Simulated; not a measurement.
# Timings for CHBO2: r²SCAN, CCSD(T) and more

CHBO2 (SMILES [O-]B1[CH]O1) has 5 atoms, and is taken here with a charge of −1 and with spin multiplicity 2. A run at the CCSD(T)/def2-SVPD level (94 basis functions) needed 13 s, on 2 threads of an Arm Neoverse V2.

Neighbour distances: C–O 1.40 Å, B–O 1.26 to 1.50 Å, B–C 1.51 Å, C–H 1.10 Å. Single points, run with an electronic-structure code. Settings: unrestricted. Each run used 2 threads of an Arm Neoverse V2.

| Method | Basis | Energy (hartree) | Correlation energy (hartree) | Wall time | Notes |
| --- | --- | --- | --- | --- | --- |
| MP2 | def2-TZVPPD (171 functions) | −213.67180 | −0.71958 | 2.5 s | 4 frozen orbitals |
| CCSD(T) | def2-SVPD (94 functions) | −213.34249 | −0.63240 | 13 s | 4 frozen orbitals |

No ratio is drawn from the two times, since the runs differ in settings.

Another geometry was used too. Neighbour distances: C–O 1.44 Å, B–O 1.25 to 1.46 Å, B–C 1.51 Å, C–H 1.10 Å. Single point, run with an electronic-structure code. Settings: def2-SVPD (94 functions); unrestricted; no search from other starts. r²SCAN-D4 took 1.6 s on 2 threads of an Arm Neoverse V2. Result: energy −213.76897 hartree.

The CCSD(T)/def2-SVPD run was launched with `dft run input.yaml --threads 2 --pin off --max-ram 4350MiB --events-out events.jsonl --progress --plain --runs-dir runs`.

Each time is the wall time of a single run on a shared host, where other jobs can slow it. The program was a development build of December 2026, and later builds may differ in speed. Unless noted, its times include a search for a lower state from other starts. The results hold for the settings shown, and need not be converged.
